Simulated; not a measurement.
# Timings for C2F2O2: LC-ωPBE and B3LYP

C2F2O2 has 6 atoms, and is taken here with a charge of −1 and with spin multiplicity 2. A run at the B3LYP-D3(BJ)/def2-SVPD level (132 basis functions) finished in 4.0 s, on 2 threads of an AMD EPYC 7R13 (Zen 3). Every run below took under a minute.

Neighbour distances: C–F 1.32 Å, C–O 1.17 Å, C–C 1.53 Å. Single points, run with an electronic-structure code. Settings: unrestricted; scalar-relativistic. Hardware for each run: 2 threads of an AMD EPYC 7R13 (Zen 3).

| Method | Basis | Energy (hartree) | Wall time | Notes |
| --- | --- | --- | --- | --- |
| B3LYP-D3(BJ) | def2-SVPD (132 functions) | −426.37573 | 4.0 s | also forces |
| LC-ωPBE | cc-pCVTZ (258 functions) | −426.58471 | 18 s |  |

No ratio is drawn from the two times, since the runs differ in settings.

The B3LYP-D3(BJ)/def2-SVPD run was launched with `dft run in.yaml --threads 2 --pin off --events-out ev --progress --plain --max-ram 22528MiB --backend cpu`.

Times are wall-clock times, each measured once on a host shared with other jobs, which makes it rough. The program was a development build of December 2026, and later builds may differ in speed. Unless noted, its times include a search for a lower state from other starts. The results hold for the settings shown, and need not be converged.
